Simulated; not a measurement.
# C9H12F3Os at 2 levels of theory: results, times and hardware

C9H12F3Os has 25 atoms, and is taken here with a charge of −1 and with spin multiplicity 1. A run at the B2PLYP/def2-TZVPD level (604 basis functions) took 28 s, on 8 threads of an Intel Xeon 6975P-C (Granite Rapids). Every run below took under a minute.

Neighbour distances include: Os–F 2.03 Å, Os–C 1.82 to 2.28 Å, C–F 1.35 to 1.38 Å, C–C 1.34 to 1.47 Å. Single points, computed with an electronic-structure code. Settings: core potential. Each one ran with 8 threads of an Intel Xeon 6975P-C (Granite Rapids).

| Method | Basis | Energy (hartree) | Wall time | Notes |
| --- | --- | --- | --- | --- |
| PBE0-D4 | def2-TZVPPD (716 functions) | −739.97711 | 15 s |  |
| B2PLYP | def2-TZVPD (604 functions) | −740.03878 | 28 s | 12 frozen orbitals; no search from other starts |

No ratio is drawn from the two times, since the runs differ in settings.

The B2PLYP/def2-TZVPD run was launched with `dft run input.yaml --threads 8 --pin off --max-ram 27840MiB --events-out events.jsonl --progress --plain --runs-dir runs`.

Each time is the wall time of a single run on a shared host, where other jobs can slow it. The program was a development build of December 2026, and later builds may differ in speed. Unless noted, its times include a search for a lower state from other starts. The results hold for the settings shown, and need not be converged.
